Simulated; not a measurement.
How long does CCSD(T) take for CH3LiSi?

CH3LiSi has 6 atoms, and is taken here as neutral and with spin multiplicity 1. A run at the CCSD(T)/def2-TZVPP level (134 basis functions) took 5.0 s, on 2 threads of an Arm Neoverse V2. Every run below took under ten seconds.

Neighbour distances include: Si–C 1.65 Å, Li–Si 2.57 Å, Li–C 2.01 Å, C–H 1.08 Å. No bond of normal length joins CHLiSi and H2, which come within 2.02 Å. Single points, computed with an electronic-structure code. Settings: def2-TZVPP (134 functions). Each one ran with 2 threads of an Arm Neoverse V2.

Method     Energy (hartree)  Correlation energy (hartree)  HOMO–LUMO gap (eV)  Wall time  Notes
PBE-D4     −336.62603        –                             –                   0.95 s
r²SCAN-D4  −336.79162        –                             –                   1.9 s
B3LYP-D4   −336.89056        –                             –                   1.4 s
PBE0-D4    −336.65547        –                             4.37                1.1 s
ωB97M-V    −336.79770        –                             –                   4.2 s
CCSD(T)    −336.30228        −0.39263                      –                   5.0 s      6 frozen orbitals

At the same numerical settings on the same kind of machine, ωB97M-V took about 2.2 times as long as r²SCAN-D4, and CCSD(T) about 2.6 times.

The CCSD(T) run was launched with:
    dft run in.yaml --threads 2 --pin off --events-out ev --progress --plain --max-ram 4352MiB

Each time is the wall time of a single run on a host shared with other jobs, which makes it rough. The program was a development build of December 2026, and later builds may differ in speed. Unless noted, its times include a search for a lower state from other starts. Results belong to these settings; their convergence is not shown here.
